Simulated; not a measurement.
# CH4BBrSSi at 12 levels of theory: results, times and hardware

CH4BBrSSi has 9 atoms, and is taken here as neutral and with spin multiplicity 1. A run at the CCSD(T)/def2-TZVPP level (250 basis functions) took 4.2 min, on 4 threads of an Arm Neoverse V1. Every run below took under five minutes.

Neighbour distances include: Si–Br 2.22 Å, Si–S 2.15 Å, B–S 1.81 Å, Si–C 1.85 Å. Single points, computed with an electronic-structure code. Each run used 4 threads of an Arm Neoverse V1.

| Method | Basis | Energy (hartree) | Correlation energy (hartree) | HOMO–LUMO gap (eV) | Dipole (D) | Wall time | Notes |
| --- | --- | --- | --- | --- | --- | --- | --- |
| BLYP-D4 | def2-TZVPP (250 functions) | −3327.34949 | – | 4.68 | – | 3.4 s |  |
| revPBE-D4 | def2-TZVPP (250 functions) | −3327.00406 | – | 4.69 | – | 3.0 s |  |
| B97M-V | def2-TZVPP (250 functions) | −3326.73188 | – | 5.33 | – | 16 s |  |
| r²SCAN-D4 | def2-TZVPP (250 functions) | −3327.24728 | – | 5.24 | 1.57 | 8.0 s | also forces |
| HSE06-D4 | def2-TZVPP (250 functions) | −3326.70670 | – | 6.03 | – | 5.5 s |  |
| PBE0-D4 | def2-TZVPP (250 functions) | −3326.72085 | – | 6.80 | – | 5.5 s |  |
| r²SCAN0-D4 | def2-TZVPP (250 functions) | −3327.23600 | – | 7.17 | – | 9.5 s |  |
| PBE-QIDH | def2-TZVPP (250 functions) | −3326.22344 | – | – | – | 9.0 s | 21 frozen orbitals |
| MP2 | def2-QZVPP (463 functions) | −3325.17287 | −1.19001 | – | – | 29 s | 21 frozen orbitals |
| RPA@PBE | def2-TZVPP (250 functions) | −3325.20542 | −1.35814 | – | – | 6.5 s | 21 frozen orbitals |
| CCSD(T) | def2-TZVPP (250 functions) | −3324.82242 | −0.91148 | – | – | 4.2 min | 21 frozen orbitals |
| CCSDT | STO-3G (50 functions) | −3287.86359 | −0.20791 | – | – | 5.5 s | 21 frozen orbitals |

At the same numerical settings on the same kind of machine, PBE-QIDH/def2-TZVPP took about 2.7 times as long as BLYP-D4/def2-TZVPP, RPA@PBE/def2-TZVPP about 1.9 times and CCSD(T)/def2-TZVPP about 75 times. No ratio to BLYP-D4/def2-TZVPP is drawn for r²SCAN-D4/def2-TZVPP, MP2/def2-QZVPP or CCSDT/STO-3G, since the runs differ in settings.

Neighbour distances at the start include: Si–Br 2.24 Å, Si–S 2.19 Å, B–S 1.82 Å, Si–C 1.88 Å. Geometry optimisations, run with an electronic-structure code.

| Method | Basis | Energy (hartree) | Dipole (D) | Wall time | Hardware |
| --- | --- | --- | --- | --- | --- |
| r²SCAN-D4 | def2-SVP (116 functions) | −3326.63117 | 1.73 | 57 s | 1 thread, Arm Neoverse V2 |
| PBE0-D4 | def2-TZVP (208 functions) | −3326.71965 | 1.57 | 55 s | 4 threads, Arm Neoverse V1 |

No ratio is drawn from the two times, since the runs differ in hardware and settings.

The CCSD(T)/def2-TZVPP run was launched with `dft run in.yaml --threads 4 --pin off --events-out ev --progress --plain --max-ram 10444MiB`.

Times are wall-clock times, each measured once on a shared host, where other jobs can slow it. The times of the program are those of a development build of December 2026. Unless noted, its times include a search for a lower state from other starts. The results hold for the settings shown, and need not be converged.
